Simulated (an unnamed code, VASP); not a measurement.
# How long does HSE06 take for LaTa7O19?

The system is a supercell of composition LaTa7O19. A run at the HSE06 level (27 atoms, 1×1×1 shifted k mesh) took 41 s in the unnamed code, on 8 threads of an Intel Xeon Platinum 8175M (Skylake).

Cell: 27 atoms, edges of 12.505, 6.727 and 13.272 Å, angles of 68.6°, 30.1° and 81.3°, 18.07 Å³ per atom. Single points with forces, run with the unnamed code. Settings: no spin polarisation. Each one ran with 8 threads of an Intel Xeon Platinum 8175M (Skylake).

| Method | Basis | k mesh | Gap (eV) | Largest force (eV/Å) | Wall time |
| --- | --- | --- | --- | --- | --- |
| PBEsol | PAW (an earlier set), 420 eV | 2×2×2 shifted | 3.30 | 0.071 | 8.5 s |
| r²SCAN | PAW (an earlier set), 500 eV | 1×1×1 shifted | 3.82 | 0.334 | 7.5 s |
| HSE06 | PAW (an earlier set), 420 eV | 1×1×1 shifted | 4.86 | 0.531 | 41 s |

No ratio to PBEsol is drawn for r²SCAN or HSE06, since the runs differ in settings.

The cell is the same as above. Single point with forces and stress, run with VASP 6.6.1. Settings: plane waves to 520 eV with PAW (La, O, Ta_pv); a 1×1×1 shifted k mesh; no spin polarisation; symmetry off; HSE06 (PRECFOCK = Fast) on one NVIDIA H100 GPU and 1 MPI rank on an AMD EPYC 7R13 (Zen 3). Result: pressure 0.1 GPa, largest force 0.354 eV/Å.

The HSE06 (unnamed code) run was launched with `dft run input.yaml --threads 8 --pin off --max-ram 19783MiB --backend cpu --events-out ev --progress --plain --runs-dir out`.

Times are wall-clock times, each measured once on a shared host, where other jobs can slow it. The unnamed code was a development build of December 2026, and later builds may differ in speed. Gaps lie between the cell's highest filled and lowest empty level on the k mesh. The 1×1×1 mesh is coarse, and a denser one would cost more. The results hold for the settings shown, and need not be converged.
